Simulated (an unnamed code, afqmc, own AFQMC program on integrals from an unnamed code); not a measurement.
# How long does CCSDT(Q) take for GaP?

GaP has 2 atoms, and is taken here as neutral and with spin multiplicity 3, which need not be its ground state. A run at the CCSDT(Q)/aug-cc-pVDZ level (63 basis functions) took 44 s in the unnamed code, on 1 thread of an Arm Neoverse V2.

Neighbour distances: Ga–P 2.13 Å. Single points, computed with the unnamed code.

| Method | Basis | Energy (hartree) | Correlation energy (hartree) | Wall time | Hardware | Notes |
| --- | --- | --- | --- | --- | --- | --- |
| PBE | aug-cc-pVDZ (63 functions) | −2265.66181 | – | 6.5 s | 1 thread, Arm Neoverse V2 | unrestricted |
| revPBE | aug-cc-pVDZ (63 functions) | −2265.90843 | – | 6.5 s | 1 thread, Arm Neoverse V2 | unrestricted |
| r²SCAN | aug-cc-pVDZ (63 functions) | −2266.06739 | – | 11 s | 1 thread, Intel Xeon Platinum 8488C (Sapphire Rapids) | unrestricted |
| HF | aug-cc-pVDZ (63 functions) | −2263.91488 | – | 4.9 s | 1 thread, Arm Neoverse V2 | unrestricted |
| B3LYP | aug-cc-pVDZ (63 functions) | −2266.17679 | – | 8.0 s | 1 thread, Arm Neoverse V2 | unrestricted |
| PBE0 | aug-cc-pVDZ (63 functions) | −2265.72605 | – | 2.7 s | 1 thread, Intel Xeon Platinum 8488C (Sapphire Rapids) | unrestricted |
| ωB97M-V | aug-cc-pVDZ (63 functions) | −2265.98433 | – | 11 s | 1 thread, Intel Xeon Platinum 8488C (Sapphire Rapids) | unrestricted |
| B2PLYP | aug-cc-pVDZ (63 functions) | −2265.56323 | – | 7.5 s | 1 thread, Arm Neoverse V2 | 19 frozen orbitals; unrestricted |
| MP2 | STO-3G (27 functions) | −2237.91244 | −0.03779 | 3.0 s | 1 thread, Arm Neoverse V2 | no frozen orbitals; unrestricted; also forces |
| RPA@PBE | aug-cc-pVDZ (63 functions) | −2264.14858 | −0.26427 | 8.5 s | 1 thread, Arm Neoverse V2 | 19 frozen orbitals; unrestricted |
| CCSD(T) | aug-cc-pVDZ (63 functions) | −2264.08045 | −0.17701 | 17 s | 1 thread, Arm Neoverse V2 | 19 frozen orbitals; restricted open-shell; also forces |
| CCSD(T) | aug-cc-pVTZ (109 functions) | −2264.19237 | −0.20992 | 25 s | 1 × NVIDIA H100 + 2 threads, AMD EPYC 7R13 (Zen 3) | 19 frozen orbitals; restricted open-shell; also forces |
| CCSDT(Q) | aug-cc-pVDZ (63 functions) | −2264.08251 | −0.17907 | 44 s | 1 thread, Arm Neoverse V2 | 19 frozen orbitals; restricted open-shell |

No ratio to PBE/aug-cc-pVDZ is drawn for the higher levels, because of different hardware or settings or searches for a lower state. Some correlated runs don't start from the lowest Hartree–Fock determinant. ⟨S²⟩ of the unrestricted determinant reaches 2.80, against 2.00 for a pure spin state. CCSDT(Q)/aug-cc-pVDZ lies 2.06 millihartree below CCSD(T)/aug-cc-pVDZ. A busy host probably lengthened the run of CCSD(T)/aug-cc-pVTZ.

The geometry is the same as above. Single point, run with afqmc (an in-house AFQMC program). Settings: aug-cc-pVDZ (63 functions); unrestricted; 8 correlated electrons; integrals made beforehand. AFQMC/HF (phaseless, with the HF trial state; statistical error 1.71 millihartree) result: energy −2264.07734 hartree.

The CCSDT(Q)/aug-cc-pVDZ run was launched with `dft run in.yaml --threads 1 --pin off --events-out ev --progress --plain --max-ram 2393MiB`.

Times are wall-clock times, each measured once on a host shared with other jobs, which makes it rough. Other jobs may have used the GPU too. The unnamed code was a development build of December 2026, and later builds may differ in speed. Unless noted, its times include a search for a lower state from other starts. The results hold for the settings shown, and need not be converged.
